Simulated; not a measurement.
# How long does CCSD(T) take for SiN2H7O?

SiN2H7O (SMILES N[SiH](N)[OH2+]) has 11 atoms, and is taken here with a charge of +1 and with spin multiplicity 1. A run at the CCSD(T)/def2-SVP level (95 basis functions) took 5.7 s, on 2 threads of an Arm Neoverse V2.

Neighbour distances include: Si–O 1.91 Å, Si–N 1.67 to 1.68 Å, Si–H 1.47 Å, O–H 0.97 Å. Single points, run with an electronic-structure code. Each run used 2 threads of an Arm Neoverse V2.
- PBE0 (def2-TZVPD, 220 functions; also forces): 7.2 s; energy −478.03556 hartree, HOMO–LUMO gap 7.66 eV
- MP2 (def2-TZVPP, 233 functions; 8 frozen orbitals): 4.5 s; energy −477.52955 hartree, correlation energy −0.79061 hartree
- CCSD(T) (def2-SVP, 95 functions; 8 frozen orbitals): 5.7 s; energy −477.07964 hartree, correlation energy −0.68194 hartree

No ratio to PBE0/def2-TZVPD is drawn for MP2/def2-TZVPP or CCSD(T)/def2-SVP, since the runs differ in settings.

Another geometry was used too. Neighbour distances include: Si–O 1.97 Å, Si–N 1.69 to 1.70 Å, Si–H 1.44 Å, O–H 0.97 Å. Single point, run with an electronic-structure code. Settings: def2-SVP (95 functions); no search from other starts. r²SCAN-D4 took 1.7 s on 2 threads of an Arm Neoverse V2. Result: energy −477.90173 hartree, HOMO–LUMO gap 6.67 eV.

The CCSD(T)/def2-SVP run was launched with `dft run input.yaml --threads 2 --pin off --max-ram 4350MiB --events-out events.jsonl --progress --plain --runs-dir runs`.

Times are wall-clock times, each measured once on a shared host, where other jobs can slow it. The times of the program are those of a development build of December 2026. Unless noted, its times include a search for a lower state from other starts. Results belong to these settings; their convergence is not shown here.
